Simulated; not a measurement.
# CoSi3: results and run times by method

CoSi3 has 4 atoms, and is taken here with a charge of −1 and with spin multiplicity 3, which need not be its ground state. A run at the PBE0-D4/def2-TZVPD level (177 basis functions) finished in 20 s, on 4 threads of an Arm Neoverse V1. Every run below took under a minute.

Neighbour distances: Co–Si 2.15 to 2.42 Å, Si–Si 2.26 Å. Single points, run with an electronic-structure code. Settings: def2-TZVPD (177 functions); unrestricted; no search from other starts. Hardware for each run: 4 threads of an Arm Neoverse V1.
- PBE-D4 (started from an earlier run): 3.9 s; energy −2250.66443 hartree
- r²SCAN-D4 (started from an earlier run): 22 s; energy −2251.21056 hartree
- PBE0-D4: 20 s; energy −2250.68129 hartree

No ratio to PBE-D4 is drawn for r²SCAN-D4 or PBE0-D4, because of different settings or a start from an earlier run. The highest filled level lies above zero in at least one run, where the extra charge is then held only by the finite basis. ⟨S²⟩ of the unrestricted determinant reaches 2.49, against 2.00 for a pure spin state.

The PBE0-D4 run was launched with `dft run in.yaml --threads 4 --pin off --events-out ev --progress --plain --max-ram 3916MiB`.

Each time is the wall time of a single run on a host shared with other jobs, which makes it rough. The program was a development build of December 2026, and later builds may differ in speed. Results belong to these settings; their convergence is not shown here.
